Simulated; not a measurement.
# Timings for BHSeSO: PBE, CCSD(T) and more

BHSeSO has 5 atoms, and is taken here as neutral and with spin multiplicity 1. A run at the CCSD(T)/def2-TZVPP level (166 basis functions) needed 55 s, on 2 threads of an Arm Neoverse V2. Every run below took under a minute.

Neighbour distances include: Se–O 1.96 Å, B–Se 1.93 Å, B–S 1.77 Å, B–O 1.32 Å. Single points, run with an electronic-structure code. Settings: def2-TZVPP (166 functions). Hardware for each run: 2 threads of an Arm Neoverse V2.
- PBE-D4: 1.8 s; energy −2899.87758 hartree
- r²SCAN-D4: 4.7 s; energy −2900.42465 hartree
- B3LYP-D4: 3.1 s; energy −2900.57470 hartree
- PBE0-D4: 3.0 s; energy −2899.97911 hartree, HOMO–LUMO gap 4.13 eV
- ωB97M-V: 9.5 s; energy −2900.32933 hartree
- CCSD(T) (16 frozen orbitals): 55 s; energy −2898.41102 hartree, correlation energy −0.82708 hartree

On like hardware and at like settings, r²SCAN-D4 took about 2.7 times as long as PBE-D4, ωB97M-V about 5.4 times and CCSD(T) about 31 times.

The CCSD(T) run was launched with `dft run in.yaml --threads 2 --pin off --events-out ev --progress --plain --max-ram 4352MiB`.

Each time is the wall time of a single run on a host shared with other jobs, which makes it rough. The times of the program are those of a development build of December 2026. Unless noted, its times include a search for a lower state from other starts. Results belong to these settings; their convergence is not shown here.
